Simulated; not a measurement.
# How long does RPA@PBE take for Ga4Sb4H14?

Ga4Sb4H14 has 22 atoms, and is taken here as neutral and with spin multiplicity 1. A run at the RPA@PBE/def2-TZVP level (476 basis functions) finished in 6.5 s, on one NVIDIA H100 GPU and 2 threads of an AMD EPYC 7R13 (Zen 3), building on an earlier run.

Neighbour distances: Ga–Sb 2.68 to 2.76 Å, Sb–H 1.72 Å, Ga–H 1.58 Å. Single points, computed with an electronic-structure code. Settings: def2-TZVP (476 functions); no search from other starts; core potential; started from an earlier run. Each run used one NVIDIA H100 GPU and 2 threads of an AMD EPYC 7R13 (Zen 3).

| Method | Energy (hartree) | Correlation energy (hartree) | HOMO–LUMO gap (eV) | Dipole (D) | Wall time | Notes |
| --- | --- | --- | --- | --- | --- | --- |
| PBE-D4 | −8667.74768 | – | 3.88 | – | 3.4 s | density fitting |
| r²SCAN-D4 | −8669.26907 | – | 4.24 | 3.20 | 29 s | density fitting; also forces |
| PBE0-D4 | −8667.96882 | – | 5.51 | 3.19 | 4.9 s | density fitting; also forces |
| ωB97M-V | −8668.30160 | – | 9.03 | – | 9.0 s | density fitting |
| MP2 | −8660.59800 | −2.36342 | – | – | 4.6 s | 52 frozen orbitals |
| RPA@PBE | −8661.54190 | −3.51083 | – | – | 6.5 s | 52 frozen orbitals |

No ratio to PBE-D4 is drawn for the higher levels, because of different settings or a start from an earlier run.

The RPA@PBE run was launched with `dft run in.yaml --threads 2 --pin off --events-out ev --progress --plain --max-ram 20480MiB --backend cuda --devices 0, --max-vram 18GiB`.

Each time is the wall time of a single run on a host shared with other jobs, which makes it rough. Other jobs may have used the GPU too. The program was a development build of December 2026, and later builds may differ in speed. The results hold for the settings shown, and need not be converged.
